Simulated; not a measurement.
What PBE and CCSD(T) cost for GeHS

GeHS has 3 atoms, and is taken here with a charge of +1 and with spin multiplicity 3, which need not be its ground state. A run at the CCSD(T)/def2-QZVPP level (189 basis functions) needed 46 min, on 1 thread of an Arm Neoverse V2.

Neighbour distances: Ge–S 2.21 Å, S–H 1.35 Å. Single points, computed with an electronic-structure code.

Method   Basis                       Energy (hartree)  Correlation energy (hartree)  Wall time  Hardware                                            Notes
BLYP     def2-QZVPP (189 functions)  −2475.55994       –                             45 s       1 thread, Arm Neoverse V2                           unrestricted
PBE      def2-QZVPP (189 functions)  −2475.00688       –                             31 s       1 thread, Arm Neoverse V2                           unrestricted
B97M-V   def2-QZVPP (189 functions)  −2474.98587       –                             2.3 min    1 thread, Arm Neoverse V2                           unrestricted
r²SCAN   def2-QZVPP (189 functions)  −2475.44613       –                             90 s       1 thread, Arm Neoverse V2                           unrestricted
HF       def2-QZVPP (189 functions)  −2473.21780       –                             57 s       1 thread, Arm Neoverse V2                           unrestricted
B3LYP    def2-QZVPP (189 functions)  −2475.55212       –                             35 s       1 thread, Arm Neoverse V2                           unrestricted
PBE0     def2-QZVPP (189 functions)  −2475.08407       –                             22 s       1 thread, Arm Neoverse V2                           unrestricted
ωB97M-V  def2-QZVPP (189 functions)  −2475.34454       –                             69 s       1 thread, Arm Neoverse V2                           unrestricted
B2PLYP   def2-QZVPP (189 functions)  −2474.95125       –                             67 s       1 thread, Arm Neoverse V2                           19 frozen orbitals; unrestricted
CCSD(T)  def2-TZVPP (104 functions)  −2473.42310       −0.26943                      11 s       1 × NVIDIA H100 + 2 threads, AMD EPYC 7R13 (Zen 3)  19 frozen orbitals; restricted open-shell
CCSD(T)  def2-QZVPP (189 functions)  −2473.49321       −0.28581                      46 min     1 thread, Arm Neoverse V2                           19 frozen orbitals; restricted open-shell

No ratio to PBE/def2-QZVPP is drawn for the higher levels, because of different hardware or settings or searches for a lower state.

The CCSD(T)/def2-QZVPP run was launched with:
    dft run in.yaml --threads 1 --pin off --events-out ev --progress --plain --max-ram 2393MiB

Each time is the wall time of a single run on a shared host, where other jobs can slow it. Other jobs may have used the GPU too. The program was a development build of December 2026, and later builds may differ in speed. Unless noted, its times include a search for a lower state from other starts. The results hold for the settings shown, and need not be converged.
